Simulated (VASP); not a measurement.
# Pd (Fm-3m) in VASP: further runs

Pd is run at these levels: PBE, LDA, PBEsol; tasks: elastic constants, single point.

Everything below comes from runs of VASP 6.6.1. Logs are shortened: lines on timing, memory, paths and dates and some standing lists are left out, and cuts for length are marked.

**1. The cell of the first run**

The structure is cubic, space group Fm-3m (No. 225). The conventional cell has a = 3.893 Å, b = 3.893 Å, c = 3.893 Å, α = 90.00°, β = 90.00°, γ = 90.00°. Pd (site symmetry m-3m) has 12 Pd at 2.75 Å within 3.6 Å.

**2. Elastic constants, PBE**

INCAR

```
SYSTEM = Pd
  ALGO = Fast
  EDIFF = 1E-8
  ENCUT = 600
  GGA = PE
  IBRION = 6
  ISIF = 3
  ISMEAR = -1
  LASPH = .TRUE.
  LCHARG = .FALSE.
  LREAL = .FALSE.
  LWAVE = .FALSE.
  NBANDS = 11
  NELM = 100
  NFREE = 2
  NSW = 1
  POTIM = 0.015
  PREC = Accurate
  SIGMA = 0.05
```

KPOINTS

```
k-points
0
G
  9 9 9
  0 0 0
```

POSCAR

```
Pd
1.0
    0.0000000000      1.9465000000      1.9465000000
    1.9465000000      0.0000000000      1.9465000000
    1.9465000000      1.9465000000      0.0000000000
Pd
1
Direct
    0.0000000000      0.0000000000      0.0000000000
```

Potentials or basis: VASP PAW PBE potentials, release 64 (Pd).

Run with:

```console
cat potpaw_PBE.64/Pd/POTCAR > POTCAR
mpirun -np 1 vasp_std > vasp.out
```

OUTCAR:

```text
SYSTEM = Pd
   EDIFF = 1E-8
   ENCUT = 600
   GGA = PE
   IBRION = 6
   ISIF = 3
   ISMEAR = -1
   LASPH = .TRUE.
   LREAL = .FALSE.
   NELM = 100
   NFREE = 2
   NSW = 1
   POTIM = 0.015
   PREC = Accurate

 ion  position               nearest neighbor table
   1  0.000  0.000  0.000-

  LATTYP: Found a face centered cubic cell.
 ALAT       =     3.8930000000

  Lattice vectors:

 A1 = (   0.0000000000,   1.9465000000,   1.9465000000)
 A2 = (   1.9465000000,   0.0000000000,   1.9465000000)
 A3 = (   1.9465000000,   1.9465000000,   0.0000000000)

Analysis of symmetry for initial positions (statically):
[... 33 lines left out ...]
                                     Primitive cell

  volume of cell :      14.7500

  direct lattice vectors                    reciprocal lattice vectors
     0.000000000  1.946500000  1.946500000    -0.256871307  0.256871307  0.256871307
     1.946500000  0.000000000  1.946500000     0.256871307 -0.256871307  0.256871307
     1.946500000  1.946500000  0.000000000     0.256871307  0.256871307 -0.256871307

  length of vectors
     2.752766699  2.752766699  2.752766699     0.444914156  0.444914156  0.444914156

  position of ions in fractional coordinates (direct lattice)
     0.000000000  0.000000000  0.000000000

  ion indices of the primitive-cell ions
   primitive index   ion index
                 1           1

----------------------------------------------------------------------------------------

 KPOINTS: k-points

Automatic generation of k-mesh.
 Grid dimensions read from file:
 generate k-points for:    9    9    9

 Generating k-lattice:

  Cartesian coordinates                     Fractional coordinates (reciprocal lattice)
    -0.028541256  0.028541256  0.028541256     0.111111111  0.000000000  0.000000000
     0.028541256 -0.028541256  0.028541256     0.000000000  0.111111111  0.000000000
     0.028541256  0.028541256 -0.028541256     0.000000000  0.000000000  0.111111111

  Length of vectors
     0.049434906  0.049434906  0.049434906
[... 296 lines left out ...]
 cond. band min:       9.7616640517   @ k =  -0.4444   0.3333   0.0000
 fundamental gap:      0.0451328185
 Fermi energy:         9.7347242273

 k-point     1 :       0.0000    0.0000    0.0000
  band No.  band energies     occupation
      1       2.6431      2.00000
      2       6.9200      2.00000
      3       6.9200      2.00000
      4       6.9200      2.00000
      5       8.5303      2.00000
      6       8.5303      2.00000
      7      26.9759      0.00000
      8      31.7557      0.00000
      9      31.7557      0.00000
     10      31.7557      0.00000
     11      35.9360      0.00000
[... 309 lines left out ...]
 k-point    24 :       0.4444    0.4444    0.0000
  band No.  band energies     occupation
      1       4.4485      2.00000
      2       4.7160      2.00000
      3       9.6640      1.60879
      4       9.9036      0.06606
      5       9.9036      0.06606
      6      12.4324      0.00000
      7      21.4186      0.00000
      8      23.2983      0.00000
      9      23.2983      0.00000
     10      31.2952      0.00000
     11      31.3357      0.00000

 [... further k-points ...]
[... 5 lines left out ...]
  --------------------------------------------------------------------------------------
  -------------------------------------------------------------------------------------
  Total        0.5871069      0.5871069      0.5871069      0.0000000      0.0000000      0.0000000
  in kB       63.7726581     63.7726581     63.7726581      0.0000000      0.0000000      0.0000000
  external PRESSURE =      63.7726581 kB  Pullay stress =       0.0000000 kB
[... 16 lines left out ...]
  FREE ENERGIE OF THE ION-ELECTRON SYSTEM (eV)
  ---------------------------------------------------
  free  energy   TOTEN  =        -5.2206560139 eV

  energy  without entropy=       -5.2021924080  energy(sigma->0) =       -5.21142421

 INTERNAL STRAIN TENSORS FROM STRAINED CELLS
 ============================================

 INTERNAL STRAIN TENSOR FOR ION    1 for displacements in x,y,z  (eV/Angst):
          X           Y           Z          XY          YZ          ZX
  --------------------------------------------------------------------------------
  x    -0.00000    -0.00000     0.00000     0.00000     0.00000    -0.00000
  y    -0.00000    -0.00000    -0.00000    -0.00000    -0.00000    -0.00000
  z     0.00000     0.00000     0.00000     0.00000     0.00000     0.00000

 INTERNAL STRAIN TENSORS FROM DISPLACED ATOMS
 ============================================

 INTERNAL STRAIN TENSOR FOR ION    1 for displacements in x,y,z  (eV/Angst):
          X           Y           Z          XY          YZ          ZX
  --------------------------------------------------------------------------------
  x     0.00000     0.00000     0.00000     0.00000     0.00000     0.00000
  y     0.00000     0.00000     0.00000     0.00000     0.00000     0.00000
  z     0.00000     0.00000     0.00000     0.00000     0.00000     0.00000

 Eigenvectors and eigenvalues of the dynamical matrix
 ----------------------------------------------------

   1 f/i=    0.000000 THz     0.000000 2PiTHz    0.000000 cm-1     0.000000 meV
             X         Y         Z           dx          dy          dz
      0.000000  0.000000  0.000000     0.500000    0.500000    0.707107

   2 f/i=    0.000000 THz     0.000000 2PiTHz    0.000000 cm-1     0.000000 meV
             X         Y         Z           dx          dy          dz
      0.000000  0.000000  0.000000     0.707107   -0.707107    0.000000

   3 f/i=    0.000000 THz     0.000000 2PiTHz    0.000000 cm-1     0.000000 meV
             X         Y         Z           dx          dy          dz
      0.000000  0.000000  0.000000    -0.500000   -0.500000    0.707107

--------------------------------------------------------------------------------------------------------

 ELASTIC MODULI CONTR FROM IONIC RELAXATION (kBar)
 Direction    XX          YY          ZZ          XY          YZ          ZX
 --------------------------------------------------------------------------------
 XX           0.0000      0.0000      0.0000      0.0000      0.0000      0.0000
 YY           0.0000      0.0000      0.0000      0.0000      0.0000      0.0000
 ZZ           0.0000      0.0000      0.0000      0.0000      0.0000      0.0000
 XY           0.0000      0.0000      0.0000      0.0000      0.0000      0.0000
 YZ           0.0000      0.0000      0.0000      0.0000      0.0000      0.0000
 ZX           0.0000      0.0000      0.0000      0.0000      0.0000      0.0000
 --------------------------------------------------------------------------------

 TOTAL ELASTIC MODULI (kBar)
 Direction    XX          YY          ZZ          XY          YZ          ZX
 --------------------------------------------------------------------------------
 XX        2547.3875   1712.5932   1712.5932      0.0000      0.0000     -0.0000
 YY        1712.5932   2547.3875   1712.5932     -0.0000      0.0000     -0.0000
 ZZ        1712.5932   1712.5932   2547.3875     -0.0000      0.0000      0.0000
 XY           0.0000     -0.0000     -0.0000    760.1205      0.0000     -0.0000
 YZ           0.0000      0.0000      0.0000      0.0000    760.1205      0.0000
 ZX          -0.0000     -0.0000      0.0000     -0.0000      0.0000    760.1205
 --------------------------------------------------------------------------------
```

stdout:

```text
POSCAR found type information on POSCAR Pd
 POSCAR found :  1 types and       1 ions
 scaLAPACK will be used
 LDA part: xc-table for (Slater+PW92), standard interpolation
 POSCAR, INCAR and KPOINTS ok, starting setup
 FFT: planning ... GRIDC
 FFT: planning ... GRID_SOFT
 FFT: planning ... GRID
 WAVECAR not read
 entering main loop
 Found     1 degrees of freedom:
 Adding 6 more for cell shape distortion
 Finite differences POTIM= 0.01500 DOF=   7
 bond charge predicted
 Finite differences progress:
 bond charge predicted
 Finite differences progress:
 bond charge predicted
 Finite differences progress:
 bond charge predicted
 Finite differences progress:
 bond charge predicted
 Finite differences progress:
 bond charge predicted
 Finite differences progress:
 bond charge predicted
 Finite differences progress:
 bond charge predicted
 Finite differences progress:
 bond charge predicted
 Finite differences progress:
 bond charge predicted
 Finite differences progress:
 bond charge predicted
 Finite differences progress:
 bond charge predicted
 Finite differences progress:
 bond charge predicted
 Finite differences progress:
 bond charge predicted
 Finite differences progress:
```

Wall time 4.9 min (1 thread of Intel Xeon Platinum 8259CL at 2.50GHz (Skylake/Cascade Lake), shared host); peak memory 0.2 GiB.

Results:

* Elastic constants C11, C12, C44: 261, 178, 76 GPa
* Voigt bulk modulus: 205 GPa

Elastic tensor in Voigt notation (GPa, in the Cartesian axes of the cell as first typed):
```
261 178 178   0   0   0
178 261 178   0   0   0
178 178 261   0   0   0
  0   0   0  76   0   0
  0   0   0   0  76   0
  0   0   0   0   0  76
```

Clamped-ion elastic tensor (GPa):
```
261 178 178   0   0   0
178 261 178   0   0   0
178 178 261   0   0   0
  0   0   0  76   0   0
  0   0   0   0  76   0
  0   0   0   0   0  76
```

Note on the elastic constants: the cell is under a pressure of 6.4 GPa, the mean of the first three numbers on OUTCAR's first "in kB" line. That line isn't among those quoted here. With IBRION = 6, VASP's tables follow a convention in which the nine constants of the upper-left block (C11, C12, …, C33) lack the cell's pressure, while stability, moduli and sound speeds follow from the slopes of stress against strain, which include it. So 6.4 GPa was added to those nine, and the others, such as C44, are unchanged. That makes C11 261 GPa in place of 255, and the Voigt bulk modulus 205 GPa in place of 199. The table in the OUTCAR excerpt is as VASP printed it.

Caveat: the cell is under stress, which shifts elastic constants.

**3. Single point, LDA**

POSCAR is that of step 2.

INCAR.step1

```
PREC = Accurate ; ENCUT = 520
EDIFF = 1E-7 ; ISMEAR = -1
SIGMA = 0.05 ; LREAL = False
LASPH = True ; NELM = 60
ALGO = Normal ; ISIF = 2
LWAVE = False ; LCHARG = True
LMAXMIX = 4 ; GGA = CA
NBANDS = 11
```

KPOINTS.step1

```
Automatic mesh
0
Gamma
  7 7 7
```

INCAR.step2

```
PREC = Accurate ; ENCUT = 520
EDIFF = 1E-7 ; ISMEAR = -5
SIGMA = 0.05 ; LREAL = False
LASPH = True ; NELM = 60
ALGO = Normal ; ISIF = 2
LWAVE = False ; LCHARG = False
LMAXMIX = 4 ; GGA = CA
LORBIT = 10 ; NBANDS = 11
NEDOS = 2001 ; ICHARG = 11
```

KPOINTS.step2

```
Automatic mesh
0
Gamma
  11 11 11
```

Potentials or basis: VASP PAW LDA potentials, release 64 (Pd).

Run with:

```console
cat potpaw_LDA.64/Pd/POTCAR > POTCAR
cp INCAR.step1 INCAR
cp KPOINTS.step1 KPOINTS
mpirun -np 1 vasp_std > vasp.out
cp INCAR.step2 INCAR
cp KPOINTS.step2 KPOINTS
mpirun -np 1 vasp_std > vasp.out
```

It took 14 s on 1 thread of Intel Xeon 8259CL, shared host; peak memory 0.12 GiB.

The run converged. Its results:

| Quantity | Value |
| --- | --- |
| Valence electrons inside the program's atomic spheres | Pd 9.44 |

Levels at points of the mesh, in eV from the Fermi level:
```tsv
k point	band 3	band 4	band 5	band 6	band 7	band 8
(0.00, 0.00, 0.00)	-2.85	-2.85	-1.19	-1.19	17.12	21.84
```

Caveat: the k points lie up to 0.40 Å⁻¹ apart; tetrahedron occupations give inexact forces and stress in metals.

**4. Single point, PBEsol**

POSCAR is that of step 3.

INCAR.step1

```
ALGO = Normal
EDIFF = 1E-6
ENCUT = 520
GGA = PS
ISIF = 2
ISMEAR = -1
LASPH = True
LCHARG = True
LMAXMIX = 4
LREAL = False
LWAVE = False
NBANDS = 11
NELM = 80
PREC = Accurate
SIGMA = 0.05
```

KPOINTS.step1

```
k-points
0
Gamma
  7 7 7
```

INCAR.step2

```
ALGO = Normal
EDIFF = 1E-6
ENCUT = 520
GGA = PS
ICHARG = 11
ISIF = 2
ISMEAR = -5
LASPH = True
LCHARG = False
LMAXMIX = 4
LORBIT = 10
LREAL = False
LWAVE = False
NEDOS = 2001
NELM = 80
PREC = Accurate
SIGMA = 0.05
```

KPOINTS.step2

```
k-points
0
Gamma
  11 11 11
```

Potentials or basis: VASP PAW PBE potentials, release 64 (Pd).

Run with:

```console
cat potpaw_PBE.64/Pd/POTCAR > POTCAR
cp INCAR.step1 INCAR
cp KPOINTS.step1 KPOINTS
mpirun -np 1 vasp_std > vasp.out
cp INCAR.step2 INCAR
cp KPOINTS.step2 KPOINTS
mpirun -np 1 vasp_std > vasp.out
```

It took 14 s on 1 thread of Intel Xeon 8259CL, shared host; peak memory 0.13 GiB.

It converged, with:

```yaml
Valence_electrons_inside_the_program's_atomic_spheres: Pd 9.43
```

Levels at points of the mesh, in eV from the Fermi level:
```
           k point  band 3  band 4  band 5  band 6  band 7  band 8
(0.00, 0.00, 0.00)   -2.83   -2.83   -1.19   -1.19   17.12   21.89
```

Caveat: the k points lie up to 0.40 Å⁻¹ apart; the PAW data sets were made with another functional, which shifts forces and pressure a little; tetrahedron occupations give inexact forces and stress in metals.
